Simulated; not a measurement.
# Ba5S5: results and run times by method

Ba5S5 has 10 atoms, and is taken here with a charge of +1 and with spin multiplicity 2. A run at the PBE0-D4/def2-TZVP level (385 basis functions) finished in 85 s, on 4 threads of an Arm Neoverse V1, building on an earlier run.

Neighbour distances: Ba–Ba 4.21 to 5.27 Å, Ba–S 2.84 to 3.14 Å, S–S 2.14 Å. Single points, computed with an electronic-structure code. Settings: def2-TZVP (385 functions); unrestricted; no search from other starts; core potential; started from an earlier run. Each run used 4 threads of an Arm Neoverse V1.
- PBE-D4 (also forces): 37 s; energy −2118.21186 hartree
- r²SCAN-D4: 93 s; energy −2118.88667 hartree
- PBE0-D4: 85 s; energy −2118.27234 hartree

No ratio to PBE-D4 is drawn for r²SCAN-D4 or PBE0-D4, since the runs differ in settings.

The PBE0-D4 run was launched with `dft run in.yaml --threads 4 --pin off --events-out ev --progress --plain --max-ram 6963MiB`.

Each time is the wall time of a single run on a host shared with other jobs, which makes it rough. The times of the program are those of a development build of December 2026. Results belong to these settings; their convergence is not shown here.
